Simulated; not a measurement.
# C2H2F2O: results and run times by method

C2H2F2O (SMILES [CH2+]O[C](F)F) has 7 atoms, and is taken here with a charge of +1 and with spin multiplicity 2. A run at the r²SCAN-D4/def2-SVP level (80 basis functions) took 2.0 s, on 1 thread of an Intel Xeon Platinum 8488C (Sapphire Rapids). Every run below took under ten seconds.

Neighbour distances: C–F 1.27 to 1.29 Å, C–O 1.27 to 1.31 Å, C–H 1.09 Å. Single points, run with an electronic-structure code. Settings: unrestricted. Hardware for each run: 1 thread of an Intel Xeon Platinum 8488C (Sapphire Rapids).
- r²SCAN-D4 (def2-SVP, 80 functions; no search from other starts): 2.0 s; energy −351.48419 hartree
- HF (STO-3G, 27 functions): 0.20 s; energy −345.58894 hartree

No ratio is drawn from the two times, since the runs differ in settings.

The r²SCAN-D4/def2-SVP run was launched with `dft run input.yaml --threads 1 --pin off --max-ram 2610MiB --events-out events.jsonl --progress --plain --runs-dir runs`.

Times are wall-clock times, each measured once on a host shared with other jobs, which makes it rough. The program was a development build of December 2026, and later builds may differ in speed. Unless noted, its times include a search for a lower state from other starts. The results hold for the settings shown, and need not be converged.
